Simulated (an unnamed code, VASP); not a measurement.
LuAl3Sb4: PBEsol and r²SCAN

The system is a periodic cell of composition LuAl3Sb4. A relaxation of cell and atoms at the r²SCAN+rVV10 level (8 atoms, 6×6×6 k mesh) finished in 47 s in the unnamed code, on 4 threads of an Arm Neoverse V1.

Starting cell: 8 atoms, edges of 6.161 Å, angles of 109.5°, 22.50 Å³ per atom. Relaxation of cell and atoms, run with the unnamed code. Settings: plane waves to 500 eV with PAW; a 6×6×6 k mesh; no spin polarisation. r²SCAN+rVV10 took 47 s on 4 threads of an Arm Neoverse V1. Result: relaxed volume 22.60 Å³/atom, no gap.

The cell is the same as at the start above. Single point with forces and stress, computed with VASP 6.6.1. Settings: plane waves to 600 eV with PAW (Al, Lu, Sb); a 4×4×4 k mesh; no spin polarisation; PBEsol. Result: no gap, pressure 0.1 GPa, largest force 0.016 eV/Å.

The r²SCAN+rVV10 run was launched with:
    dft run input.yaml --threads 4 --pin off --max-ram 4608MiB --backend cpu --events-out ev --progress --plain --runs-dir out

Each time is the wall time of a single run on a host shared with other jobs, which makes it rough. The times of the unnamed code are those of a development build of December 2026. The results hold for the settings shown, and need not be converged.
